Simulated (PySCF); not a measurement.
# The cost of calculations on C8H6FN

C8H6FN (SMILES N#CCc1cccc(F)c1) has 16 atoms, and is taken here as neutral and with spin multiplicity 1. An NMR calculation at the PBE0/pcSseg-1 level (200 basis functions) took 51 s in PySCF, on 1 thread of an Arm Neoverse N1. Every run below took under five minutes.

Neighbour distances: C–F 1.33 Å, C–N 1.16 Å, C–C 1.39 to 1.51 Å, C–H 1.09 to 1.10 Å. NMR calculations, run with PySCF 2.14.0 (with in-house routines). Settings: pcSseg-1 (200 functions); density fitting; continuum solvent, chloroform. Hardware for each run: 1 thread of an Arm Neoverse N1.

| Method | Mean C shielding (ppm) | Mean H shielding (ppm) | HOMO–LUMO gap (eV) | Wall time |
| --- | --- | --- | --- | --- |
| PBE0 | 62.9 | 25.09 | 6.58 | 51 s |
| WP04 | 50.9 | 25.58 | 5.63 | 54 s |
| ωB97X-D | 61.9 | 25.21 | 10.08 | 67 s |

Each time is the wall time of a single run on a host shared with other jobs, which makes it rough. Results belong to these settings; their convergence is not shown here.
